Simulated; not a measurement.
# C8H5MoO3: results and run times by method

C8H5MoO3 has 17 atoms, and is taken here with a charge of −1 and with spin multiplicity 3, which need not be its ground state. A run at the MP2/def2-SVPD level (303 basis functions) took 20 s, on 4 threads of an Intel Xeon 6975P-C (Granite Rapids), building on an earlier run. Every run below took under a minute.

Neighbour distances: Mo–C 1.91 to 2.54 Å, C–O 1.18 Å, C–C 1.42 to 1.43 Å, C–H 1.09 Å. Single points, computed with an electronic-structure code. Settings: unrestricted; no search from other starts. Each one ran with 4 threads of an Intel Xeon 6975P-C (Granite Rapids).

| Method | Basis | Energy (hartree) | Correlation energy (hartree) | Wall time | Notes |
| --- | --- | --- | --- | --- | --- |
| PBE-D4 | def2-SVP (210 functions) | −600.88577 | – | 3.5 s | core potential; started from an earlier run |
| r²SCAN-D4 | def2-SVP (210 functions) | −601.19214 | – | 7.0 s | core potential; started from an earlier run |
| HF | STO-3G (87 functions) | −4459.46376 | – | 2.1 s |  |
| B3LYP-D4 | def2-SVP (210 functions) | −601.46926 | – | 5.5 s | core potential; started from an earlier run |
| PBE0-D4 | def2-SVP (210 functions) | −600.82859 | – | 3.7 s | core potential; started from an earlier run |
| r²SCANh-D4 | def2-SVP (210 functions) | −601.13081 | – | 8.0 s | core potential; started from an earlier run |
| MP2 | def2-SVPD (303 functions) | −599.69531 | −2.11182 | 20 s | 11 frozen orbitals; core potential; started from an earlier run |

No ratio to PBE-D4/def2-SVP is drawn for the higher levels, because of different settings or a start from an earlier run. The highest filled level lies above zero in at least one run, where the extra charge is then held only by the finite basis. ⟨S²⟩ of the unrestricted determinant reaches 2.23, against 2.00 for a pure spin state.

The MP2/def2-SVPD run was launched with `dft run in.yaml --threads 4 --pin off --events-out ev --progress --plain --max-ram 6963MiB`.

Each time is the wall time of a single run on a shared host, where other jobs can slow it. The times of the program are those of a development build of December 2026. The results hold for the settings shown, and need not be converged.
